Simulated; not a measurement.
# CH3Ga: results and run times by method

CH3Ga has 5 atoms, and is taken here with a charge of +1 and with spin multiplicity 2. A run at the CCSDT(Q)/cc-pVTZ level (115 basis functions) took 11 s, on one NVIDIA H100 GPU and 2 threads of an AMD EPYC 7R13 (Zen 3).

Neighbour distances: Ga–C 2.04 Å, C–H 1.10 Å. Single points, run with an electronic-structure code. Settings: cc-pVTZ (115 functions); unrestricted.

| Method | Energy (hartree) | Correlation energy (hartree) | Wall time | Hardware | Notes |
| --- | --- | --- | --- | --- | --- |
| PBE | −1964.15410 | – | 3.4 s | 1 × NVIDIA H100 + 2 threads, AMD EPYC 7R13 (Zen 3) |  |
| B97M-V | −1964.13192 | – | 4.5 s | 1 × NVIDIA H100 + 2 threads, AMD EPYC 7R13 (Zen 3) |  |
| r²SCAN | −1964.46393 | – | 2.9 s | 1 × NVIDIA H100 + 2 threads, AMD EPYC 7R13 (Zen 3) | also forces |
| HF | −1962.64698 | – | 1.6 s | 1 thread, AMD EPYC 7R13 (Zen 3) |  |
| B3LYP | −1964.56173 | – | 3.7 s | 1 × NVIDIA H100 + 2 threads, AMD EPYC 7R13 (Zen 3) |  |
| PBE0 | −1964.20113 | – | 4.5 s | 1 × NVIDIA H100 + 2 threads, AMD EPYC 7R13 (Zen 3) | also forces |
| ωB97M-V | −1964.37353 | – | 7.5 s | 1 × NVIDIA H100 + 2 threads, AMD EPYC 7R13 (Zen 3) | also forces |
| B2PLYP | −1964.05489 | – | 5.5 s | 1 × NVIDIA H100 + 2 threads, AMD EPYC 7R13 (Zen 3) | 15 frozen orbitals |
| RPA@PBE | −1963.00613 | −0.38831 | 3.8 s | 1 × NVIDIA H100 + 2 threads, AMD EPYC 7R13 (Zen 3) | 15 frozen orbitals |
| CCSD(T) | −1962.88296 | −0.23596 | 4.5 s | 1 × NVIDIA H100 + 2 threads, AMD EPYC 7R13 (Zen 3) | 15 frozen orbitals; also forces |
| CCSDT(Q) | −1962.88393 | −0.23693 | 11 s | 1 × NVIDIA H100 + 2 threads, AMD EPYC 7R13 (Zen 3) | 15 frozen orbitals |

No ratio to PBE is drawn for the higher levels, because of different settings or searches for a lower state. CCSDT(Q) lies 0.97 millihartree below CCSD(T). A busy host probably lengthened the runs of PBE, B2PLYP and RPA@PBE.

The CCSDT(Q) run was launched with `dft run in.yaml --threads 2 --pin off --events-out ev --progress --plain --max-ram 16896MiB --backend cuda --devices 0, --max-vram 18GiB`.

Times are wall-clock times, each measured once on a host shared with other jobs, which makes it rough. Other jobs may have used the GPU too. The program was a development build of December 2026, and later builds may differ in speed. Unless noted, its times include a search for a lower state from other starts. Results belong to these settings; their convergence is not shown here.
